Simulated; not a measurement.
# C4H5BrN2: results and run times by method

C4H5BrN2 (SMILES Cc1nc[nH]c1Br) has 12 atoms, and is taken here as neutral and with spin multiplicity 1. A run at the CCSD(T)/def2-SVP level (141 basis functions) took 59 s, on 2 threads of an Arm Neoverse V2. Every run below took under five minutes.

Neighbour distances include: C–Br 1.87 Å, C–N 1.32 to 1.38 Å, C–C 1.39 to 1.49 Å, N–H 1.02 Å. Single points, computed with an electronic-structure code. Each one ran with 2 threads of an Arm Neoverse V2.
- MP2 (def2-TZVPP, 304 functions; 15 frozen orbitals): 15 s; energy −2837.10745 hartree, correlation energy −1.32954 hartree
- CCSD(T) (def2-SVP, 141 functions; 15 frozen orbitals): 59 s; energy −2836.33508 hartree, correlation energy −1.16643 hartree

No cost ratio is given, since the runs differ in settings.

Another geometry was used too. Neighbour distances include: C–Br 1.88 Å, C–N 1.30 to 1.37 Å, C–C 1.37 to 1.48 Å, N–H 1.01 Å. Single point, run with an electronic-structure code. Settings: def2-SVP (141 functions); no search from other starts. r²SCAN-D4 took 3.9 s on 2 threads of an Arm Neoverse V2. Result: energy −2838.43030 hartree, HOMO–LUMO gap 5.02 eV.

The CCSD(T)/def2-SVP run was launched with `dft run input.yaml --threads 2 --pin off --max-ram 5220MiB --events-out events.jsonl --progress --plain --runs-dir runs`.

Times are wall-clock times, each measured once on a host shared with other jobs, which makes it rough. The times of the program are those of a development build of December 2026. Unless noted, its times include a search for a lower state from other starts. The results hold for the settings shown, and need not be converged.
